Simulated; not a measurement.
# The cost of calculations on CH6F2N2Si

CH6F2N2Si (SMILES N[Si](N)(F)CF) has 12 atoms, and is taken here as neutral and with spin multiplicity 1. A run at the CCSD(T)/def2-TZVPP level (281 basis functions) needed 8.4 min, on 4 threads of an Intel Xeon at 2.5 GHz. Every run below took under ten minutes.

Neighbour distances include: Si–F 1.60 Å, Si–N 1.69 to 1.70 Å, Si–C 1.88 Å, C–F 1.40 Å. Single points, computed with an electronic-structure code.

| Method | Basis | Energy (hartree) | Correlation energy (hartree) | HOMO–LUMO gap (eV) | Dipole (D) | Wall time | Hardware | Notes |
| --- | --- | --- | --- | --- | --- | --- | --- | --- |
| BLYP-D4 | def2-TZVPP (281 functions) | −640.65179 | – | 6.02 | – | 4.0 s | 4 threads, Arm Neoverse N1 |  |
| revPBE-D4 | def2-TZVPP (281 functions) | −640.55059 | – | 6.16 | – | 4.0 s | 4 threads, Arm Neoverse N1 |  |
| B97M-V | def2-TZVPP (281 functions) | −640.54458 | – | 6.78 | – | 18 s | 4 threads, Arm Neoverse N1 |  |
| r²SCAN-D4 | def2-TZVPP (281 functions) | −640.52067 | – | 7.05 | 2.68 | 17 s | 4 threads, Intel Xeon at 2.5 GHz | also forces |
| CAM-B3LYP-D4 | def2-TZVPP (281 functions) | −640.61643 | – | 10.68 | – | 7.0 s | 4 threads, Arm Neoverse N1 |  |
| HSE06-D4 | def2-TZVPP (281 functions) | −640.20564 | – | 7.70 | – | 7.0 s | 4 threads, Arm Neoverse N1 |  |
| LC-ωPBE | def2-TZVPP (281 functions) | −640.42440 | – | 13.40 | – | 5.0 s | 4 threads, Arm Neoverse N1 |  |
| PBE-QIDH | def2-TZVPP (281 functions) | −640.09758 | – | – | – | 12 s | 4 threads, Arm Neoverse N1 | 10 frozen orbitals |
| MP2 | def2-QZVPP (535 functions) | −639.72485 | −1.31270 | – | – | 75 s | 4 threads, Intel Xeon at 2.5 GHz | 10 frozen orbitals |
| RPA@PBE | def2-TZVPP (281 functions) | −640.21067 | −1.89495 | – | – | 12 s | 4 threads, Arm Neoverse N1 | 10 frozen orbitals |
| CCSD(T) | def2-TZVPP (281 functions) | −639.67113 | −1.28520 | – | – | 8.4 min | 4 threads, Intel Xeon at 2.5 GHz | 10 frozen orbitals |

At the same numerical settings on the same kind of machine, HSE06-D4/def2-TZVPP took about 1.7 times as long as BLYP-D4/def2-TZVPP, PBE-QIDH/def2-TZVPP about 3.0 times and RPA@PBE/def2-TZVPP about 3.0 times. No ratio to BLYP-D4/def2-TZVPP is drawn for r²SCAN-D4/def2-TZVPP, MP2/def2-QZVPP or CCSD(T)/def2-TZVPP, since the runs differ in hardware or settings.

The CCSD(T)/def2-TZVPP run was launched with `dft run in.yaml --threads 4 --pin off --events-out ev --progress --plain --max-ram 10444MiB`.

Each time is the wall time of a single run on a shared host, where other jobs can slow it. The times of the program are those of a development build of December 2026. Unless noted, its times include a search for a lower state from other starts. Results belong to these settings; their convergence is not shown here.
